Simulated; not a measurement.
# How long does r²SCAN take for GaGeNH4O?

GaGeNH4O has 8 atoms, and is taken here as neutral and with spin multiplicity 1. A run at the r²SCAN-D4/def2-SVP level (112 basis functions) needed 2.0 s, on 2 threads of an Intel Xeon Platinum 8259CL (Cascade Lake). Every run below took under ten seconds.

Neighbour distances include: Ga–O 1.73 Å, Ge–N 1.68 Å, Ge–H 1.51 to 1.54 Å, O–H 0.95 Å. No bond of normal length joins GaHO and GeNH3, which come within 3.14 Å. Single points, run with an electronic-structure code. Each run used 2 threads of an Intel Xeon Platinum 8259CL (Cascade Lake).
- r²SCAN-D4 (def2-SVP, 112 functions; no search from other starts): 2.0 s; energy −4133.50809 hartree, HOMO–LUMO gap 3.91 eV
- HF (STO-3G, 50 functions): 2.5 s; energy −4082.41114 hartree

No ratio is drawn from the two times, since the runs differ in settings.

The r²SCAN-D4/def2-SVP run was launched with `dft run input.yaml --threads 2 --pin off --max-ram 4350MiB --events-out events.jsonl --progress --plain --runs-dir runs`.

Times are wall-clock times, each measured once on a host shared with other jobs, which makes it rough. The program was a development build of December 2026, and later builds may differ in speed. Unless noted, its times include a search for a lower state from other starts. Results belong to these settings; their convergence is not shown here.
